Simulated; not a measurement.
# SiC: results and run times by method

The system is a periodic cell of composition SiC. A run at the HSE06 level (24 atoms, 1×1×1 shifted k mesh) took 4.9 s, on one NVIDIA H100 GPU and 2 threads of an AMD EPYC 7R13 (Zen 3). Every run below took under ten seconds.

Cell: 24 atoms, space group F-43m, edges of 6.162, 6.162 and 9.242 Å, angles of 60°, 10.34 Å³ per atom. Single points with forces, populations and analysis of states, computed with an electronic-structure code. Settings: a 1×1×1 shifted k mesh; no spin polarisation; symmetry off.

| Method | Basis | Gap (eV) | Largest force (eV/Å) | Wall time | Hardware | Notes |
| --- | --- | --- | --- | --- | --- | --- |
| PBEsol | PAW, 420 eV | 2.05 | 0.163 | 3.0 s | 2 threads, AMD EPYC 7R13 (Zen 3) | also stress |
| r²SCAN | PAW, 500 eV | 2.57 | 0.164 | 9.0 s | 2 threads, AMD EPYC 7R13 (Zen 3) |  |
| HSE06 | PAW, 420 eV | – | 0.183 | 4.9 s | 1 × NVIDIA H100 + 2 threads, AMD EPYC 7R13 (Zen 3) |  |

No ratio to PBEsol is drawn for r²SCAN or HSE06, since the runs differ in hardware or settings. At one k point in this cell, the results of HSE06 may be off.

The HSE06 run was launched with `dft run in.yaml --threads 2 --pin off --max-ram 20900MiB --runs-dir r --events-out ev --progress --plain --backend cuda --devices 0, --max-vram 18GiB`.

Times are wall-clock times, each measured once on a shared host, where other jobs can slow it. Other jobs may have used the GPU too. The times of the program are those of a development build of December 2026. Gaps are read on the k mesh, which can miss the band edges. The 1×1×1 mesh is coarse, and a denser one would cost more. The results hold for the settings shown, and need not be converged.
